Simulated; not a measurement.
# Timings for Si2H3Cl: HF and r²SCAN

Si2H3Cl has 6 atoms, and is taken here as neutral and with spin multiplicity 1. A run at the r²SCAN-D4/def2-SVP level (69 basis functions) finished in 3.3 s, on 1 thread of an Intel Xeon at 2.5 GHz (Skylake/Cascade Lake).

Neighbour distances: Si–Cl 2.09 Å, Si–H 1.48 to 1.50 Å. No bond of normal length joins SiHCl and SiH2, which come within 2.60 Å. Single points, computed with an electronic-structure code. Each run used 1 thread of an Intel Xeon at 2.5 GHz (Skylake/Cascade Lake).
- r²SCAN-D4 (def2-SVP, 69 functions; no search from other starts): 3.3 s; energy −1040.48772 hartree, HOMO–LUMO gap 2.29 eV
- HF (STO-3G, 30 functions): 0.43 s; energy −1027.43447 hartree

No ratio is drawn from the two times, since the runs differ in settings.

The r²SCAN-D4/def2-SVP run was launched with `dft run input.yaml --threads 1 --pin off --max-ram 2610MiB --events-out events.jsonl --progress --plain --runs-dir runs`.

Times are wall-clock times, each measured once on a host shared with other jobs, which makes it rough. The program was a development build of December 2026, and later builds may differ in speed. Unless noted, its times include a search for a lower state from other starts. The results hold for the settings shown, and need not be converged.
